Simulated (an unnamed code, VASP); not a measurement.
ScCuS2 at 2 levels of theory: results, times and hardware

The system is a crystal of composition ScCuS2. A relaxation of cell and atoms at the r²SCAN level (4 atoms, 9×9×6 k mesh) finished in 3.0 min in the unnamed code, on 1 thread of an Arm Neoverse V2.

Starting cell: 4 atoms, space group P3m1, edges of 3.733, 3.733 and 6.098 Å, angles of 90°, 90° and 120°, 18.40 Å³ per atom. Relaxations of cell and atoms, run with the unnamed code. Settings: a 9×9×6 k mesh; no spin polarisation.

Method  Basis        Relaxed volume (Å³/atom)  Gap (eV)  Wall time  Hardware                   Notes
PBE     PAW, 420 eV  18.36                     0.90      1.7 min    1 thread, Arm Neoverse V1  also fields on a grid
r²SCAN  PAW, 500 eV  18.10                     1.11      3.0 min    1 thread, Arm Neoverse V2

No cost ratio is given, since the runs differ in hardware and settings.

Another cell: 4 atoms, space group P3m1, edges of 3.734, 3.734 and 5.998 Å, angles of 90°, 90° and 120°, 18.10 Å³ per atom. Single points with forces and stress, run with VASP 6.6.1. Settings: a 12×12×4 k mesh; no spin polarisation.

Method  Basis                       Gap (eV)  Pressure (GPa)  Largest force (eV/Å)  Hardware
PBE     PAW (Cu, S, Sc_sv), 600 eV  0.86      1.5             0.045                 1 MPI rank, Intel Xeon Platinum 8488C (Sapphire Rapids)
r²SCAN  PAW (Cu, S, Sc_sv), 660 eV  1.11      0.3             0.035                 1 MPI rank, Intel Xeon 6975P-C (Granite Rapids)

The r²SCAN (unnamed code) run was launched with:
    dft run input.yaml --threads 1 --pin off --max-ram 2560MiB --backend cpu --events-out ev --progress --plain --runs-dir out

Times are wall-clock times, each measured once on a host shared with other jobs, which makes it rough. The unnamed code was a development build of December 2026, and later builds may differ in speed. Gaps are read on the k mesh, which can miss the band edges. Results belong to these settings; their convergence is not shown here.
